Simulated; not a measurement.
# What PBE and RPA@PBE cost for Cu5

Cu5 has 5 atoms, and is taken here as neutral and with spin multiplicity 2. A run at the RPA@PBE/def2-TZVP level (225 basis functions) needed 27 s, on 4 threads of an Arm Neoverse V2, building on an earlier run.

Neighbour distances: Cu–Cu 2.32 to 2.38 Å. Single points, computed with an electronic-structure code. Settings: def2-TZVP (225 functions); unrestricted; no search from other starts; started from an earlier run. Each one ran with 4 threads of an Arm Neoverse V2.
- PBE-D4 (also forces): 12 s; energy −8201.52616 hartree, dipole 0.03 D
- r²SCAN-D4: 23 s; energy −8202.64849 hartree
- B3LYP-D4: 18 s; energy −8202.95956 hartree
- PBE0-D4: 20 s; energy −8201.47385 hartree
- MP2 (45 frozen orbitals): 26 s; energy −8196.86176 hartree, correlation energy −2.19948 hartree
- RPA@PBE (45 frozen orbitals): 27 s; energy −8197.12009 hartree, correlation energy −2.71682 hartree

No ratio to PBE-D4 is drawn for the higher levels, since the runs differ in settings.

The RPA@PBE run was launched with `dft run in.yaml --threads 4 --pin off --events-out ev --progress --plain --max-ram 4787MiB`.

Each time is the wall time of a single run on a host shared with other jobs, which makes it rough. The program was a development build of December 2026, and later builds may differ in speed. The results hold for the settings shown, and need not be converged.
